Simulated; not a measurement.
# Timings for C3H10OSi2: r²SCAN, CCSD(T) and more

C3H10OSi2 (SMILES C=CC[SiH2]O[SiH3]) has 16 atoms, and is taken here as neutral and with spin multiplicity 1. A run at the CCSD(T)/def2-SVP level (142 basis functions) finished in 20 s, on 4 threads of an Arm Neoverse V2. Every run below took under a minute.

Neighbour distances include: Si–O 1.67 to 1.68 Å, Si–C 1.90 Å, C–C 1.35 to 1.50 Å, Si–H 1.50 to 1.51 Å. Single points, run with an electronic-structure code. Hardware for each run: 4 threads of an Arm Neoverse V2.
- MP2 (def2-TZVPP, 348 functions; 14 frozen orbitals): 8.1 s; energy −773.31362 hartree, correlation energy −0.98658 hartree
- CCSD(T) (def2-SVP, 142 functions; 14 frozen orbitals): 20 s; energy −772.78527 hartree, correlation energy −0.89515 hartree

No ratio is drawn from the two times, since the runs differ in settings.

Another geometry was used too. Neighbour distances include: Si–O 1.62 Å, Si–C 1.91 Å, C–C 1.32 to 1.49 Å, Si–H 1.46 Å. Single point, computed with an electronic-structure code. Settings: def2-SVP (142 functions); no search from other starts. r²SCAN-D4 took 1.9 s on 4 threads of an Arm Neoverse V2. Result: energy −774.09415 hartree.

The CCSD(T)/def2-SVP run was launched with `dft run input.yaml --threads 4 --pin off --max-ram 7830MiB --events-out events.jsonl --progress --plain --runs-dir runs`.

Times are wall-clock times, each measured once on a host shared with other jobs, which makes it rough. The program was a development build of December 2026, and later builds may differ in speed. Unless noted, its times include a search for a lower state from other starts. Results belong to these settings; their convergence is not shown here.
